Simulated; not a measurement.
# How long does MP2 take for GeSiH4F2?

GeSiH4F2 (SMILES [F][GeH]([F])[SiH3]) has 8 atoms, and is taken here as neutral and with spin multiplicity 3, which need not be its ground state. A run at the MP2/def2-TZVPP level (208 basis functions) finished in 33 s, on 4 threads of an Arm Neoverse V1. Every run below took under a minute.

Neighbour distances: Ge–Si 2.39 Å, Ge–F 1.74 Å, Ge–H 1.54 Å, Si–H 1.48 Å. Single point, computed with an electronic-structure code. Settings: def2-TZVPP (208 functions); unrestricted. MP2 (16 frozen orbitals) took 33 s on 4 threads of an Arm Neoverse V1. Result: energy −2566.32674 hartree, correlation energy −0.87124 hartree.

Another geometry was used too. Neighbour distances: Ge–Si 2.38 Å, Ge–F 1.77 Å, Ge–H 1.53 Å, Si–H 1.46 Å. Single point, computed with an electronic-structure code. Settings: def2-SVP (98 functions); unrestricted; no search from other starts. r²SCAN-D4 took 2.4 s on 2 threads of an Intel Xeon 6975P-C (Granite Rapids). Result: energy −2567.80927 hartree.

The MP2/def2-TZVPP run was launched with `dft run in.yaml --threads 4 --pin off --events-out ev --progress --plain --max-ram 10444MiB`.

Times are wall-clock times, each measured once on a shared host, where other jobs can slow it. The program was a development build of December 2026, and later builds may differ in speed. Unless noted, its times include a search for a lower state from other starts. Results belong to these settings; their convergence is not shown here.
